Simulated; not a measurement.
Timings for SnH4Cl2: PBE and B3LYP

SnH4Cl2 has 7 atoms, and is taken here as neutral and with spin multiplicity 1. A geometry optimisation at the B3LYP/def2-mTZVP level (92 basis functions) needed 26 s, on 2 threads of an Arm Neoverse V2. Every run below took under five minutes.

Neighbour distances at the start: Sn–Cl 2.36 to 2.40 Å, Sn–H 1.70 Å, H–H 0.71 Å. No bond of normal length joins SnH2Cl2 and H2, which come within 2.58 Å. Geometry optimisation, computed with an electronic-structure code. Settings: def2-mTZVP (92 functions); core potential. B3LYP took 26 s on 2 threads of an Arm Neoverse V2. Result: energy −1137.27000 hartree, dipole 2.88 D.

Neighbour distances at the start: Sn–Cl 2.36 to 2.40 Å, Sn–H 1.72 Å, H–H 0.72 Å. No bond of normal length joins SnH2Cl2 and H2, which come within 2.58 Å. Geometry optimisation, run with an electronic-structure code. Settings: def2-SVP (82 functions); core potential. PBE took 59 s on 1 thread of an Arm Neoverse V1. Result: energy −1136.44985 hartree, dipole 2.62 D.

The B3LYP/def2-mTZVP run was launched with:
    dft run input.yaml --threads 2 --pin off --max-ram 3072MiB --backend cpu --events-out ev --progress --plain --runs-dir out

Each time is the wall time of a single run on a host shared with other jobs, which makes it rough. The program was a development build of December 2026, and later builds may differ in speed. Unless noted, its times include a search for a lower state from other starts. Results belong to these settings; their convergence is not shown here.
